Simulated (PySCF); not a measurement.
# DyBr2 at 2 levels of theory: results, times and hardware

DyBr2 has 3 atoms, and is taken here with a charge of +1 and with spin multiplicity 1. A run at the r²SCAN level (97 basis functions) needed 8.3 s in PySCF, on 2 threads of an Intel Xeon Platinum 8259CL (Cascade Lake), building on an earlier run. Every run below took under ten seconds.

Neighbour distances: Dy–Br 2.52 Å. Single points with forces, run with PySCF 2.14.0. Settings: Dy lcecp-1-SVP with ECP55, Br def2-SVP (97 functions); density fitting; 9 f electrons in the core, outside the multiplicity; started from an earlier run. Hardware for each run: 2 threads of an Intel Xeon Platinum 8259CL (Cascade Lake).
- PBE: 8.1 s; energy −5183.89590 hartree, HOMO–LUMO gap 3.12 eV
- r²SCAN: 8.3 s; energy −5184.66243 hartree, HOMO–LUMO gap 3.86 eV

No ratio is drawn from the two times, because of a start from an earlier run.

The r²SCAN run was launched with `OMP_NUM_THREADS=2 python run.py`.

Times are wall-clock times, each measured once on a shared host, where other jobs can slow it. Results belong to these settings; their convergence is not shown here.
